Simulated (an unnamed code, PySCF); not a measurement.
# The cost of calculations on C3H8GeO

C3H8GeO (SMILES C[CH]([GeH3])C=O) has 13 atoms, and is taken here as neutral and with spin multiplicity 1.

Neighbour distances include: Ge–C 1.98 Å, C–O 1.20 Å, C–C 1.50 to 1.53 Å, Ge–H 1.54 Å. NMR calculations, run with PySCF 2.14.0 (with in-house routines). Settings: pcSseg-1 (149 functions); density fitting. Hardware for each run: 1 thread of an Arm Neoverse N1.

| Method | Mean C shielding (ppm) | Mean H shielding (ppm) | HOMO–LUMO gap (eV) | Wall time |
| --- | --- | --- | --- | --- |
| BP86 | 92.2 | 27.75 | 3.99 | 31 s |
| PBE | 92.6 | 27.71 | 3.96 | 31 s |
| B3LYP | 91.6 | 27.98 | 6.22 | 22 s |
| BHandHLYP | 97.8 | 28.14 | 9.52 | 21 s |
| PBE0 | 97.8 | 27.86 | 6.74 | 22 s |

With matching settings and hardware, PBE0 took about 0.70 times as long as PBE. A ratio under one can come from fewer iterations or a quieter host. No ratio to PBE is drawn for BHandHLYP, because of possibly different loads on the hosts.

Another geometry was used too. Neighbour distances include: Ge–C 2.01 Å, C–O 1.21 Å, C–C 1.50 to 1.53 Å, Ge–H 1.54 Å. Single points, computed with the unnamed code. Each one ran with 2 threads of an Intel Xeon.

| Method | Basis | Energy (hartree) | Correlation energy (hartree) | Notes |
| --- | --- | --- | --- | --- |
| MP2 | def2-TZVPP (284 functions) | −2269.55349 | −1.00344 | 13 frozen orbitals |
| CCSD(T) | def2-SVP (128 functions) | −2268.97387 | −0.90856 | 13 frozen orbitals |

Another geometry was used too. Neighbour distances include: Ge–C 2.01 Å, C–O 1.20 Å, C–C 1.48 to 1.52 Å, Ge–H 1.49 to 1.50 Å. Single point, run with the unnamed code. Settings: def2-SVP (128 functions); no search from other starts. r²SCAN-D4 result: energy −2270.81645 hartree.

The CCSD(T)/def2-SVP run was launched with `dft run input.yaml --threads 2 --pin off --max-ram 4350MiB --events-out events.jsonl --progress --plain --runs-dir runs`.

Times are wall-clock times, each measured once on a host shared with other jobs, which makes it rough. The unnamed code was a development build of December 2026. Results belong to these settings; their convergence is not shown here.
